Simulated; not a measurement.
# P5 at 7 levels of theory: results, times and hardware

P5 (SMILES [P]1P=PP=P1) has 5 atoms, and is taken here as neutral and with spin multiplicity 2. A run at the PBE0-D4/def2-SVPD level (120 basis functions) needed 5.8 s, on 4 threads of an Intel Xeon at 2.7 GHz. Every run below took under five minutes.

Neighbour distances: P–P 2.07 to 2.12 Å. Single points, run with an electronic-structure code. Settings: unrestricted. Hardware for each run: 4 threads of an Intel Xeon at 2.7 GHz.

| Method | Basis | Energy (hartree) | Wall time | Notes |
| --- | --- | --- | --- | --- |
| LDA | def2-TZVPPD | −1700.58586 | 7.7 s |  |
| PBE-D4 | def2-TZVPPD | −1706.08208 | 13 s |  |
| r²SCAN-D4 | def2-TZVPPD | −1706.71065 | 18 s |  |
| B3LYP-D4 | def2-TZVPPD | −1706.92536 | 31 s |  |
| PBE0-D4 | def2-SVPD (120 functions) | −1705.61670 | 5.8 s |  |
| ωB97M-V | def2-TZVPPD | −1706.71870 | 83 s |  |
| B2PLYP | def2-TZVPPD | −1706.21657 | 52 s | 25 frozen orbitals |

No ratio to PBE-D4/def2-TZVPPD is drawn for the higher levels, because of different settings or searches for a lower state.

The PBE0-D4/def2-SVPD run was launched with `dft run input.yaml --threads 4 --pin off --max-ram 10240MiB --backend cpu --events-out ev --progress --plain --runs-dir out`.

Each time is the wall time of a single run on a shared host, where other jobs can slow it. The program was a development build of December 2026, and later builds may differ in speed. Unless noted, its times include a search for a lower state from other starts. Results belong to these settings; their convergence is not shown here.
